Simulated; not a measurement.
# C26H20N2: results and run times by method

C26H20N2 (SMILES Cc1cc(-c2ccccc2)c2ccc3c(-c4ccccc4)cc(C)nc3c2n1) has 48 atoms, and is taken here as neutral and with spin multiplicity 3, which need not be its ground state. A run at the PBE0-D4/def2-TZVP level (988 basis functions) finished in 20 s, on one NVIDIA H100 GPU and 2 threads of an AMD EPYC 7R13 (Zen 3). Every run below took under a minute.

Neighbour distances: C–N 1.33 to 1.35 Å, C–C 1.37 to 1.51 Å, C–H 1.10 to 1.11 Å. Single points, run with an electronic-structure code. Settings: def2-TZVP (988 functions); unrestricted; no search from other starts; density fitting. Each one ran with one NVIDIA H100 GPU and 2 threads of an AMD EPYC 7R13 (Zen 3).

| Method | Energy (hartree) | Wall time | Notes |
| --- | --- | --- | --- |
| PBE-D4 | −1111.28742 | 11 s | started from an earlier run |
| PBE0-D4 | −1111.36189 | 20 s |  |

No cost ratio is given, since the runs differ in settings.

The PBE0-D4 run was launched with `dft run in.yaml --threads 2 --pin off --events-out ev --progress --plain --max-ram 20480MiB --backend cuda --devices 0, --max-vram 18GiB`.

Each time is the wall time of a single run on a host shared with other jobs, which makes it rough. Other jobs may have used the GPU too. The times of the program are those of a development build of December 2026. Results belong to these settings; their convergence is not shown here.
